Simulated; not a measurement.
CH3Cl3Zr at 5 levels of theory: results, times and hardware

CH3Cl3Zr has 8 atoms, and is taken here as neutral and with spin multiplicity 3, which need not be its ground state. A run at the CCSD(T)/def2-SVP level (114 basis functions) took 64 s, on 2 threads of an Arm Neoverse V2. Every run below took under five minutes.

Neighbour distances: Zr–Cl 2.34 Å, Zr–C 2.18 Å, C–H 1.11 Å. Single points, computed with an electronic-structure code. Settings: def2-TZVP (200 functions); unrestricted; no search from other starts; core potential. Each run used 4 threads of an Arm Neoverse V1.

Method     Energy (hartree)  Wall time  Notes
PBE-D4     −1467.11524       15 s       started from an earlier run
r²SCAN-D4  −1467.63343       32 s       started from an earlier run
PBE0-D4    −1467.20892       23 s

No ratio to PBE-D4 is drawn for r²SCAN-D4 or PBE0-D4, because of different settings or a start from an earlier run.

Another geometry was used too. Neighbour distances: Zr–Cl 2.33 to 2.36 Å, Zr–C 2.93 Å, C–H 1.09 Å. Single points, computed with an electronic-structure code. Settings: unrestricted; core potential. Each run used 2 threads of an Arm Neoverse V2.

Method   Basis                       Energy (hartree)  Correlation energy (hartree)  Wall time  Notes
MP2      def2-TZVPP (255 functions)  −1465.93637       −1.03768                      26 s       16 frozen orbitals
CCSD(T)  def2-SVP (114 functions)    −1465.18477       −0.81220                      64 s       16 frozen orbitals

No cost ratio is given, since the runs differ in settings.

The CCSD(T)/def2-SVP run was launched with:
    dft run input.yaml --threads 2 --pin off --max-ram 5220MiB --events-out events.jsonl --progress --plain --runs-dir runs

Each time is the wall time of a single run on a shared host, where other jobs can slow it. The program was a development build of December 2026, and later builds may differ in speed. Unless noted, its times include a search for a lower state from other starts. Results belong to these settings; their convergence is not shown here.
